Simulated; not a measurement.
# Timings for AlSiNHO: HF and r²SCAN

AlSiNHO (SMILES O=[Si]1[NH][Al]1) has 5 atoms, and is taken here as neutral and with spin multiplicity 2. A run at the r²SCAN-D4/def2-SVP level (69 basis functions) took 6.3 s, on 1 thread of an Intel Xeon at 2.5 GHz (Skylake/Cascade Lake). Every run below took under ten seconds.

Neighbour distances include: Al–Si 2.45 Å, Si–O 1.52 Å, Si–N 1.77 Å, Al–N 1.82 Å. Single points, computed with an electronic-structure code. Settings: unrestricted. Each run used 1 thread of an Intel Xeon at 2.5 GHz (Skylake/Cascade Lake).

| Method | Basis | Energy (hartree) | Wall time | Notes |
| --- | --- | --- | --- | --- |
| r²SCAN-D4 | def2-SVP (69 functions) | −662.11583 | 6.3 s | no search from other starts |
| HF | STO-3G (29 functions) | −652.69264 | 2.9 s |  |

No ratio is drawn from the two times, since the runs differ in settings.

The r²SCAN-D4/def2-SVP run was launched with `dft run input.yaml --threads 1 --pin off --max-ram 2610MiB --events-out events.jsonl --progress --plain --runs-dir runs`.

Times are wall-clock times, each measured once on a shared host, where other jobs can slow it. The program was a development build of December 2026, and later builds may differ in speed. Unless noted, its times include a search for a lower state from other starts. The results hold for the settings shown, and need not be converged.
